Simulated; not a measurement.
# The cost of calculations on CH4BOSb

CH4BOSb has 8 atoms, and is taken here as neutral and with spin multiplicity 1. A run at the CCSD(T)/def2-TZVPP level (199 basis functions) took 2.6 min, on 2 threads of an Arm Neoverse V1.

Neighbour distances include: Sb–O 2.36 Å, C–Sb 2.22 Å, B–Sb 2.37 Å, B–O 1.45 Å. Single points, computed with an electronic-structure code. Settings: def2-TZVPP (199 functions); core potential. Each run used 2 threads of an Arm Neoverse V1.

| Method | Energy (hartree) | Correlation energy (hartree) | HOMO–LUMO gap (eV) | Dipole (D) | Wall time | Notes |
| --- | --- | --- | --- | --- | --- | --- |
| LDA | −379.33380 | – | 0.70 | – | 1.6 s |  |
| BLYP-D4 | −380.81340 | – | 0.73 | – | 2.8 s |  |
| B97M-V | −380.87773 | – | 1.11 | – | 13 s |  |
| r²SCAN-D4 | −380.90876 | – | 1.08 | 0.99 | 7.0 s | also forces |
| BHLYP-D4 | −380.75755 | – | 4.14 | – | 5.5 s |  |
| HSE06-D4 | −380.72974 | – | 1.75 | – | 4.0 s |  |
| PBE0-D4 | −380.73934 | – | 2.50 | – | 3.9 s |  |
| PBE-QIDH | −380.51259 | – | – | – | 8.0 s | 7 frozen orbitals |
| MP2 | −380.02568 | −0.97411 | – | – | 6.0 s | no frozen orbitals |
| RPA@PBE | −380.30160 | −1.30143 | – | – | 14 s | 7 frozen orbitals |
| CCSD(T) | −379.95131 | −0.89975 | – | – | 2.6 min | 7 frozen orbitals |

At the same numerical settings on the same kind of machine, MP2 took about 3.6 times as long as LDA, RPA@PBE about 8.2 times and CCSD(T) about 94 times. No ratio to LDA is drawn for r²SCAN-D4, since the runs differ in settings.

The CCSD(T) run was launched with `dft run in.yaml --threads 2 --pin off --events-out ev --progress --plain --max-ram 4352MiB`.

Times are wall-clock times, each measured once on a host shared with other jobs, which makes it rough. The times of the program are those of a development build of December 2026. Unless noted, its times include a search for a lower state from other starts. Results belong to these settings; their convergence is not shown here.
